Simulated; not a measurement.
# C2H7BGe: results and run times by method

C2H7BGe (SMILES CC[BH][GeH]) has 11 atoms, and is taken here as neutral and with spin multiplicity 1. A run at the r²SCAN-D4/def2-SVP level (109 basis functions) finished in 4.8 s, on 2 threads of an AMD EPYC (Zen 3). Every run below took under ten seconds.

Neighbour distances include: B–Ge 2.07 Å, C–C 1.54 Å, B–C 1.59 Å, Ge–H 1.61 Å. Single points, run with an electronic-structure code. Hardware for each run: 2 threads of an AMD EPYC (Zen 3).

| Method | Basis | Energy (hartree) | Wall time | Notes |
| --- | --- | --- | --- | --- |
| r²SCAN-D4 | def2-SVP (109 functions) | −2181.79143 | 4.8 s | no search from other starts |
| HF | STO-3G (40 functions) | −2154.93774 | 0.84 s |  |

No cost ratio is given, since the runs differ in settings.

The r²SCAN-D4/def2-SVP run was launched with `dft run input.yaml --threads 2 --pin off --max-ram 4350MiB --events-out events.jsonl --progress --plain --runs-dir runs`.

Times are wall-clock times, each measured once on a host shared with other jobs, which makes it rough. The times of the program are those of a development build of December 2026. Unless noted, its times include a search for a lower state from other starts. Results belong to these settings; their convergence is not shown here.
